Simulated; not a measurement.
# Be4O3: results and run times by method

Be4O3 has 7 atoms, and is taken here with a charge of +1 and with spin multiplicity 2. A run at the CCSD(T)/def2-TZVPP level (169 basis functions) finished in 8.2 min, on 4 threads of an Arm Neoverse V2, building on an earlier run. Every run below took under ten minutes.

Neighbour distances: Be–O 1.39 to 1.44 Å. Single points, run with an electronic-structure code. Settings: unrestricted; no search from other starts; started from an earlier run. Each run used 4 threads of an Arm Neoverse V2.

| Method | Basis | Energy (hartree) | Correlation energy (hartree) | Wall time | Notes |
| --- | --- | --- | --- | --- | --- |
| PBE-D4 | def2-TZVP (169 functions) | −284.42667 | – | 2.2 s | also forces |
| revPBE-D4 | def2-TZVP (169 functions) | −284.70517 | – | 2.1 s |  |
| r²SCAN-D4 | def2-TZVP (169 functions) | −284.64001 | – | 4.4 s |  |
| HF | def2-TZVP (169 functions) | −283.28594 | – | 1.4 s |  |
| HSE06-D4 | def2-TZVP (169 functions) | −284.41583 | – | 2.6 s |  |
| PBE0-D4 | def2-TZVP (169 functions) | −284.42699 | – | 2.5 s |  |
| MP2 | def2-TZVP (169 functions) | −284.21120 | −0.92525 | 2.1 s | 3 frozen orbitals |
| CCSD(T) | def2-TZVPP (169 functions) | −284.25248 | −0.96654 | 8.2 min | 3 frozen orbitals |

No ratio to PBE-D4/def2-TZVP is drawn for the higher levels, since the runs differ in settings.

The CCSD(T)/def2-TZVPP run was launched with `dft run in.yaml --threads 4 --pin off --events-out ev --progress --plain --max-ram 4787MiB`.

Each time is the wall time of a single run on a host shared with other jobs, which makes it rough. The program was a development build of December 2026, and later builds may differ in speed. Results belong to these settings; their convergence is not shown here.
